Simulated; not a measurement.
# What PBE and CCSDT(Q) cost for GaBNH

GaBNH has 4 atoms, and is taken here with a charge of +1 and with spin multiplicity 4, which need not be its ground state. A run at the CCSDT(Q)/cc-pVDZ level (60 basis functions) took 82 s, on 1 thread of an AMD EPYC 7B13 (Zen 3). Every run below took under five minutes.

Neighbour distances: Ga–N 1.83 Å, B–N 1.26 Å, Ga–H 1.60 Å. Single points, computed with an electronic-structure code. Settings: cc-pVDZ (60 functions); unrestricted. Hardware for each run: 1 thread of an AMD EPYC 7B13 (Zen 3).

| Method | Energy (hartree) | Correlation energy (hartree) | Wall time | Notes |
| --- | --- | --- | --- | --- |
| PBE | −2004.13161 | – | 10 s |  |
| revPBE | −2004.37289 | – | 9.0 s |  |
| B97M-V | −2004.15952 | – | 37 s |  |
| r²SCAN | −2004.47817 | – | 15 s |  |
| HF | −2002.53442 | – | 4.4 s |  |
| B3LYP | −2004.58281 | – | 4.9 s |  |
| PBE0 | −2004.17793 | – | 4.4 s |  |
| ωB97M-V | −2004.39688 | – | 21 s |  |
| B2PLYP | −2004.03515 | – | 12 s | 16 frozen orbitals |
| MP2 | −2002.73052 | −0.19609 | 12 s | 16 frozen orbitals; also forces |
| RPA@PBE | −2002.88114 | −0.40878 | 12 s | 16 frozen orbitals |
| CCSD(T) | −2002.76599 | −0.23156 | 31 s | 16 frozen orbitals |
| CCSDT(Q) | −2002.76789 | −0.23346 | 82 s | 16 frozen orbitals |

No ratio to PBE is drawn for the higher levels, because of different settings or searches for a lower state. CCSDT(Q) lies 1.90 millihartree below CCSD(T).

The CCSDT(Q) run was launched with `dft run in.yaml --threads 1 --pin off --events-out ev --progress --plain --max-ram 2393MiB`.

Times are wall-clock times, each measured once on a shared host, where other jobs can slow it. The program was a development build of December 2026, and later builds may differ in speed. Unless noted, its times include a search for a lower state from other starts. The results hold for the settings shown, and need not be converged.
